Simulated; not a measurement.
# How long does CCSD(T) take for C2H7AlBClO?

C2H7AlBClO has 13 atoms, and is taken here as neutral and with spin multiplicity 1. A run at the CCSD(T)/def2-TZVPP level (306 basis functions) needed 4.0 s, on one NVIDIA H100 GPU and 2 threads of an AMD EPYC 7R13 (Zen 3). Every run below took under ten seconds.

Neighbour distances include: Al–Cl 2.45 Å, C–Cl 1.86 Å, Al–C 1.95 to 1.99 Å, B–O 1.35 Å. Single points, run with an electronic-structure code. Hardware for each run: one NVIDIA H100 GPU and 2 threads of an AMD EPYC 7R13 (Zen 3).

| Method | Basis | Energy (hartree) | Correlation energy (hartree) | HOMO–LUMO gap (eV) | Dipole (D) | Wall time | Notes |
| --- | --- | --- | --- | --- | --- | --- | --- |
| PBE-D4 | def2-TZVPP (306 functions) | −882.73603 | – | 4.94 | 0.74 | 1.8 s | also forces |
| r²SCAN-D4 | def2-TZVPP (306 functions) | −883.13153 | – | 5.49 | 0.67 | 2.1 s | also forces |
| B3LYP-D4 | def2-TZVPP (306 functions) | −883.35472 | – | 6.71 | 0.73 | 2.5 s | also forces |
| PBE0-D4 | def2-TZVPP (306 functions) | −882.81543 | – | 7.17 | – | 1.9 s |  |
| ωB97X-V | def2-TZVPP (306 functions) | −883.12724 | – | 11.51 | – | 2.7 s |  |
| B2PLYP | def2-TZVPP (306 functions) | −882.88984 | – | – | – | 2.2 s | 14 frozen orbitals |
| MP2 | def2-QZVPP (578 functions) | −881.99336 | −1.03313 | – | – | 4.5 s | 14 frozen orbitals |
| CCSD(T) | def2-TZVPP (306 functions) | −881.98948 | −1.05748 | – | – | 4.0 s | 14 frozen orbitals |

No ratio to PBE-D4/def2-TZVPP is drawn for the higher levels, because of different settings or a GPU on a shared host.

The CCSD(T)/def2-TZVPP run was launched with `dft run in.yaml --threads 2 --pin off --events-out ev --progress --plain --max-ram 20480MiB --backend cuda --devices 0, --max-vram 18GiB`.

Each time is the wall time of a single run on a shared host, where other jobs can slow it. Other jobs may have used the GPU too. The program was a development build of December 2026, and later builds may differ in speed. Unless noted, its times include a search for a lower state from other starts. The results hold for the settings shown, and need not be converged.
